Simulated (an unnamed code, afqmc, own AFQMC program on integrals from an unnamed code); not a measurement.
# How long does CCSDT(Q) take for SiHCl?

SiHCl has 3 atoms, and is taken here as neutral and with spin multiplicity 3, which need not be its ground state. A run at the CCSDT(Q)/cc-pVDZ level (41 basis functions) finished in 14 s in the unnamed code, on 1 thread of an AMD EPYC 7R13 (Zen 3).

Neighbour distances: Cl–H 1.33 Å. No bond of normal length joins HCl and Si, which come within 1.78 Å. The geometry need not be a minimum. Single points, run with the unnamed code.

| Method | Basis | Energy (hartree) | Correlation energy (hartree) | Wall time | Hardware | Notes |
| --- | --- | --- | --- | --- | --- | --- |
| PBE | cc-pVDZ (41 functions) | −749.82844 | – | 7.0 s | 1 thread, AMD EPYC 7R13 (Zen 3) | unrestricted |
| r²SCAN | cc-pVDZ (41 functions) | −750.10591 | – | 9.0 s | 1 thread, AMD EPYC 7R13 (Zen 3) | unrestricted |
| HF | cc-pVDZ (41 functions) | −748.90900 | – | 0.76 s | 1 thread, AMD EPYC 7R13 (Zen 3) | unrestricted |
| B3LYP | cc-pVDZ (41 functions) | −750.20113 | – | 7.0 s | 1 thread, AMD EPYC 7R13 (Zen 3) | unrestricted |
| PBE0 | cc-pVDZ (41 functions) | −749.89271 | – | 3.7 s | 1 thread, AMD EPYC 7R13 (Zen 3) | unrestricted |
| ωB97M-V | cc-pVDZ (41 functions) | −750.11547 | – | 7.0 s | 1 thread, AMD EPYC 7R13 (Zen 3) | unrestricted |
| B2PLYP | cc-pVDZ (41 functions) | −749.89203 | – | 1.8 s | 1 thread, AMD EPYC 7R13 (Zen 3) | 10 frozen orbitals; unrestricted |
| RPA@PBE | cc-pVDZ (41 functions) | −749.26101 | −0.36814 | 12 s | 1 thread, AMD EPYC 7R13 (Zen 3) | 10 frozen orbitals; unrestricted |
| SC-NEVPT2(4,4) | cc-pVTZ (82 functions) | −749.20575 | – | 2.5 s | 1 × NVIDIA H100 + 2 threads, AMD EPYC 7R13 (Zen 3) | frozen core; restricted open-shell |
| CCSD(T) | cc-pVDZ (41 functions) | −749.14945 | −0.24045 | 6.5 s | 1 thread, AMD EPYC 7R13 (Zen 3) | 10 frozen orbitals; unrestricted |
| CCSD(T) | cc-pVTZ (82 functions) | −749.25438 | −0.32100 | 29 s | 1 thread, AMD EPYC 7R13 (Zen 3) | 10 frozen orbitals; unrestricted; also forces |
| CCSDT(Q) | cc-pVDZ (41 functions) | −749.15063 | −0.24163 | 14 s | 1 thread, AMD EPYC 7R13 (Zen 3) | 10 frozen orbitals; unrestricted |
| CCSDTQ | 6-31G (28 functions) | −748.92705 | −0.08825 | 22 s | 1 × NVIDIA H100 + 2 threads, AMD EPYC 7R13 (Zen 3) | 10 frozen orbitals; unrestricted |
| full CI | 6-31G (28 functions) | −748.92705 | – | 25 s | 1 × NVIDIA H100 + 2 threads, AMD EPYC 7R13 (Zen 3) | 10 frozen orbitals; restricted open-shell |

No ratio to PBE/cc-pVDZ is drawn for the higher levels, because of different hardware or settings or searches for a lower state. CCSDT(Q)/cc-pVDZ lies 1.18 millihartree below CCSD(T)/cc-pVDZ. A busy host probably lengthened several of these runs.

Another geometry was used too. Neighbour distances: Cl–H 1.39 Å, Si–H 1.72 Å. The geometry need not be a minimum. Single point, run with afqmc (an in-house AFQMC program). Settings: cc-pVTZ (82 functions); unrestricted; 12 correlated electrons; integrals made beforehand. AFQMC/HF (phaseless, with the HF trial state; statistical error 0.96 millihartree) result: energy −749.25192 hartree.

The CCSDT(Q)/cc-pVDZ run was launched with `dft run in.yaml --threads 1 --pin off --events-out ev --progress --plain --max-ram 4096MiB --backend cpu`.

Times are wall-clock times, each measured once on a shared host, where other jobs can slow it. Other jobs may have used the GPU too. The unnamed code was a development build of December 2026, and later builds may differ in speed. Unless noted, its times include a search for a lower state from other starts. The results hold for the settings shown, and need not be converged.
